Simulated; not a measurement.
# NbAs4: results and run times by method

The system is a crystal of composition NbAs4. A run at the r²SCAN level (5 atoms, 6×6×10 k mesh) took 18 s, on 1 thread of an Intel Xeon 6975P-C (Granite Rapids).

Cell: 5 atoms, space group P4/mmm, edges of 5.549, 5.549 and 3.334 Å, angles of 90°, 20.54 Å³ per atom. Single points with forces and stress, computed with an electronic-structure code. Settings: a 6×6×10 k mesh; no spin polarisation. Each run used 1 thread of an Intel Xeon 6975P-C (Granite Rapids).

| Method | Basis | Gap (eV) | Pressure (GPa) | Largest force (eV/Å) | Wall time | Notes |
| --- | --- | --- | --- | --- | --- | --- |
| PBE | PAW, 420 eV | none | 0.0 | 0.002 | 46 s | also bands on a path, DOS, Bader charges and populations |
| r²SCAN | PAW, 500 eV | none | −1.9 | 0.131 | 18 s |  |

No cost ratio is given, since the runs differ in settings.

The r²SCAN run was launched with `dft run input.yaml --threads 1 --pin off --max-ram 2560MiB --backend cpu --events-out ev --progress --plain --runs-dir out`.

Each time is the wall time of a single run on a host shared with other jobs, which makes it rough. The program was a development build of December 2026, and later builds may differ in speed. The results hold for the settings shown, and need not be converged.
